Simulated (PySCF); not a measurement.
# What OPBE and PBE0 cost for C2H6NO4S2

C2H6NO4S2 (SMILES CS(=O)(=O)[N-]S(C)(=O)=O) has 15 atoms, and is taken here with a charge of −1 and with spin multiplicity 1. An NMR calculation at the PBE0/pcSseg-1 level (197 basis functions) took 51 s in PySCF, on 1 thread of an Arm Neoverse N1. Every run below took under a minute.

Neighbour distances: S–O 1.45 Å, N–S 1.59 Å, C–S 1.82 Å, C–H 1.08 Å. NMR calculations, computed with PySCF 2.14.0 (with in-house routines). Settings: density fitting. Hardware for each run: 1 thread of an Arm Neoverse N1.
- OPBE (6-31++G**, 206 functions; continuum solvent, chloroform): 44 s; mean C shielding 153.7 ppm, mean H shielding 28.75 ppm, HOMO–LUMO gap 5.56 eV
- HSE06 (3-21G, 101 functions): 32 s; mean C shielding 165.3 ppm, mean H shielding 30.87 ppm, HOMO–LUMO gap 8.44 eV
- PBE0 (pcSseg-1, 197 functions; also field gradients): 51 s; mean C shielding 138.9 ppm, mean H shielding 28.93 ppm, HOMO–LUMO gap 8.83 eV

No ratio to OPBE/6-31++G** is drawn for HSE06/3-21G or PBE0/pcSseg-1, since the runs differ in settings.

Each time is the wall time of a single run on a host shared with other jobs, which makes it rough. Results belong to these settings; their convergence is not shown here.
